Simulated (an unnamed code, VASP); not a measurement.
Mg2CdS3: PBEsol and r²SCAN

The system is a crystal of composition Mg2CdS3. A relaxation of cell and atoms at the r²SCAN+rVV10 level (6 atoms, 8×8×8 k mesh) took 3.1 min in the unnamed code, on 2 threads of an Arm Neoverse V1.

Starting cell: 6 atoms, space group Imm2, edges of 6.987 Å, angles of 146.3°, 60° and 131.9°, 23.22 Å³ per atom. Relaxation of cell and atoms, computed with the unnamed code. Settings: plane waves to 500 eV with PAW; an 8×8×8 k mesh; no spin polarisation. r²SCAN+rVV10 took 3.1 min on 2 threads of an Arm Neoverse V1. Result: relaxed volume 23.29 Å³/atom, gap 3.02 eV.

The cell is the same as at the start above. Single point with forces and stress, run with VASP 6.6.1. Settings: plane waves to 600 eV with PAW (Cd, Mg, S); a 6×6×6 k mesh; no spin polarisation; PBEsol. Result: gap 2.41 eV, pressure 0.1 GPa, largest force 0.049 eV/Å.

The r²SCAN+rVV10 run was launched with:
    dft run input.yaml --threads 2 --pin off --max-ram 2211MiB --backend cpu --events-out ev --progress --plain --runs-dir out

Each time is the wall time of a single run on a host shared with other jobs, which makes it rough. The times of the unnamed code are those of a development build of December 2026. Gaps are read on the k mesh, which can miss the band edges. Results belong to these settings; their convergence is not shown here.
